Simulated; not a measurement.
# The cost of calculations on CH4OSi2

CH4OSi2 has 8 atoms, and is taken here as neutral and with spin multiplicity 1. A run at the CCSD(T)/def2-TZVPP level (202 basis functions) finished in 65 s, on 2 threads of an Intel Xeon Platinum 8175M (Skylake). Every run below took under five minutes.

Neighbour distances include: Si–Si 2.20 Å, Si–O 1.64 Å, Si–C 1.80 to 2.10 Å, Si–H 1.63 Å. Single points, run with an electronic-structure code. Settings: def2-TZVPP (202 functions). Hardware for each run: 2 threads of an Intel Xeon Platinum 8175M (Skylake).

| Method | Energy (hartree) | Correlation energy (hartree) | HOMO–LUMO gap (eV) | Wall time | Notes |
| --- | --- | --- | --- | --- | --- |
| PBE-D4 | −694.32657 | – | – | 3.0 s |  |
| r²SCAN-D4 | −694.63186 | – | – | 4.9 s |  |
| B3LYP-D4 | −694.79444 | – | – | 4.2 s |  |
| PBE0-D4 | −694.37793 | – | 4.35 | 4.3 s |  |
| ωB97M-V | −694.66101 | – | – | 12 s |  |
| CCSD(T) | −693.63123 | −0.70517 | – | 65 s | 12 frozen orbitals |

At the same numerical settings on the same kind of machine, r²SCAN-D4 took about 1.7 times as long as PBE-D4, ωB97M-V about 3.9 times and CCSD(T) about 22 times.

The CCSD(T) run was launched with `dft run in.yaml --threads 2 --pin off --events-out ev --progress --plain --max-ram 4352MiB`.

Each time is the wall time of a single run on a shared host, where other jobs can slow it. The times of the program are those of a development build of December 2026. Unless noted, its times include a search for a lower state from other starts. The results hold for the settings shown, and need not be converged.
